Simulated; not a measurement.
# The cost of calculations on C3H6O5S

C3H6O5S (SMILES O=C(O)CCS(=O)(=O)O) has 15 atoms, and is taken here as neutral and with spin multiplicity 1. A run at the CCSD(T)/def2-SVP level (160 basis functions) took 74 s, on 4 threads of an Arm Neoverse V2.

Neighbour distances include: S–O 1.47 to 1.64 Å, C–S 1.83 Å, C–O 1.23 to 1.34 Å, C–C 1.51 to 1.52 Å. Single points, run with an electronic-structure code. Each one ran with 4 threads of an Arm Neoverse V2.
- PBE0 (def2-SVPD, 250 functions; also forces): 9.3 s; energy −891.09329 hartree, HOMO–LUMO gap 7.37 eV, dipole 6.90 D
- MP2 (def2-TZVPP, 374 functions; 13 frozen orbitals): 16 s; energy −891.02301 hartree, correlation energy −1.87471 hartree
- CCSD(T) (def2-SVP, 160 functions; 13 frozen orbitals): 74 s; energy −889.91920 hartree, correlation energy −1.56732 hartree

No ratio to PBE0/def2-SVPD is drawn for MP2/def2-TZVPP or CCSD(T)/def2-SVP, since the runs differ in settings.

Another geometry was used too. Neighbour distances include: S–O 1.42 to 1.61 Å, C–S 1.81 Å, C–O 1.20 to 1.33 Å, C–C 1.51 Å. Single point, computed with an electronic-structure code. Settings: def2-SVP (160 functions); no search from other starts. r²SCAN-D4 took 2.2 s on 4 threads of an Arm Neoverse V2. Result: energy −891.43356 hartree.

The CCSD(T)/def2-SVP run was launched with `dft run input.yaml --threads 4 --pin off --max-ram 7830MiB --events-out events.jsonl --progress --plain --runs-dir runs`.

Times are wall-clock times, each measured once on a shared host, where other jobs can slow it. The times of the program are those of a development build of December 2026. Unless noted, its times include a search for a lower state from other starts. The results hold for the settings shown, and need not be converged.
